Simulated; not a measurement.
# CH8N2Si at 2 levels of theory: results, times and hardware

CH8N2Si (SMILES CNN[SiH3]) has 12 atoms, and is taken here as neutral and with spin multiplicity 1. A run at the r²SCAN-D4/def2-SVP level (100 basis functions) needed 2.7 s, on 2 threads of an Intel Xeon at 2.7 GHz. Every run below took under ten seconds.

Neighbour distances include: Si–N 1.73 Å, N–N 1.42 Å, C–N 1.45 Å, Si–H 1.46 to 1.47 Å. Single points, run with an electronic-structure code. Each one ran with 2 threads of an Intel Xeon at 2.7 GHz.
- r²SCAN-D4 (def2-SVP, 100 functions; no search from other starts): 2.7 s; energy −441.55124 hartree
- HF (STO-3G, 32 functions): 0.45 s; energy −435.11524 hartree

No cost ratio is given, since the runs differ in settings.

The r²SCAN-D4/def2-SVP run was launched with `dft run input.yaml --threads 2 --pin off --max-ram 4350MiB --events-out events.jsonl --progress --plain --runs-dir runs`.

Each time is the wall time of a single run on a shared host, where other jobs can slow it. The program was a development build of December 2026, and later builds may differ in speed. Unless noted, its times include a search for a lower state from other starts. Results belong to these settings; their convergence is not shown here.
